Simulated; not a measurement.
# Timings for CH2ClFGa: r²SCAN, CCSD(T) and more

CH2ClFGa has 6 atoms, and is taken here with a charge of −1 and with spin multiplicity 1. A run at the CCSD(T)/def2-SVPD level (124 basis functions) took 20 s, on 2 threads of an Arm Neoverse V2. Every run below took under a minute.

Neighbour distances: Ga–F 1.92 Å, Ga–C 2.16 Å, C–Cl 1.87 Å, C–H 1.10 Å. Single points, run with an electronic-structure code. Hardware for each run: 2 threads of an Arm Neoverse V2.

| Method | Basis | Energy (hartree) | Correlation energy (hartree) | HOMO–LUMO gap (eV) | Wall time | Notes |
| --- | --- | --- | --- | --- | --- | --- |
| PBE0 | def2-TZVPD (195 functions) | −2523.81652 | – | 4.11 | 6.6 s | also forces |
| MP2 | def2-TZVPPD (216 functions) | −2522.20169 | −0.85124 | – | 5.7 s | 16 frozen orbitals |
| CCSD(T) | def2-SVPD (124 functions) | −2521.54744 | −0.75700 | – | 20 s | 16 frozen orbitals |

No ratio to PBE0/def2-TZVPD is drawn for MP2/def2-TZVPPD or CCSD(T)/def2-SVPD, since the runs differ in settings.

Another geometry was used too. Neighbour distances: Ga–F 1.95 Å, Ga–C 2.35 Å, C–Cl 1.82 Å, C–H 1.10 Å. Single point, run with an electronic-structure code. Settings: def2-SVPD (124 functions); no search from other starts. r²SCAN-D4 took 2.4 s on 2 threads of an Arm Neoverse V2. Result: energy −2523.69487 hartree, HOMO–LUMO gap 3.32 eV.

The CCSD(T)/def2-SVPD run was launched with `dft run input.yaml --threads 2 --pin off --max-ram 4350MiB --events-out events.jsonl --progress --plain --runs-dir runs`.

Each time is the wall time of a single run on a shared host, where other jobs can slow it. The times of the program are those of a development build of December 2026. Unless noted, its times include a search for a lower state from other starts. The results hold for the settings shown, and need not be converged.
